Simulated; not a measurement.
# The cost of calculations on C12H18OS

C12H18OS has 32 atoms, and is taken here with a charge of +1 and with spin multiplicity 2. A run at the PBE0-D4/def2-SVP level (290 basis functions) took 3.7 min, on 4 threads of an Arm Neoverse V2. Every run below took under five minutes.

Neighbour distances: C–S 1.78 to 1.84 Å, C–O 1.20 Å, C–C 1.51 to 1.54 Å, C–H 1.10 Å. Single points, computed with an electronic-structure code. Settings: def2-SVP (290 functions); unrestricted; no search from other starts. Each run used 4 threads of an Arm Neoverse V2.

| Method | Energy (hartree) | Wall time | Notes |
| --- | --- | --- | --- |
| PBE-D4 | −939.91754 | 50 s | started from an earlier run |
| PBE0-D4 | −940.00618 | 3.7 min |  |

No ratio is drawn from the two times, since the runs differ in settings.

The PBE0-D4 run was launched with `dft run in.yaml --threads 4 --pin off --events-out ev --progress --plain --max-ram 6963MiB`.

Times are wall-clock times, each measured once on a shared host, where other jobs can slow it. The times of the program are those of a development build of December 2026. Results belong to these settings; their convergence is not shown here.
